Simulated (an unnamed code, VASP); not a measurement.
# What r²SCAN cost for SbAsH6

The system is a crystal of composition SbAsH6. A relaxation of cell and atoms at the r²SCAN+rVV10 level (8 atoms, 6×6×6 k mesh) finished in 17 min in VASP, with 1 MPI rank on an Intel Xeon.

Starting cell: 8 atoms, space group Fm-3m, edges of 5.346 Å, angles of 60°, 13.51 Å³ per atom. Relaxation of cell and atoms, computed with VASP 6.6.1. Settings: plane waves to 550 eV with PAW (As, H, Sb); a 6×6×6 k mesh; no spin polarisation. r²SCAN+rVV10 took 17 min with 1 MPI rank on an Intel Xeon. Result: relaxed volume 13.42 Å³/atom, no gap.

The time of r²SCAN+rVV10 includes a first relaxation with PBE, which took 87 s.

Starting cell: 8 atoms, space group Fm-3m, edges of 5.356 Å, angles of 60°, 13.58 Å³ per atom. Relaxation of cell and atoms, computed with the unnamed code. Further output: fields on a grid. Settings: plane waves to 420 eV with PAW; a 6×6×6 k mesh; no spin polarisation. PBEsol result: relaxed volume 13.51 Å³/atom, no gap.

Each step of the r²SCAN+rVV10 run was launched with `mpirun -np 1 vasp_std > vasp.out`.

Times are wall-clock times, each measured once on a host shared with other jobs, which makes it rough. Results belong to these settings; their convergence is not shown here.
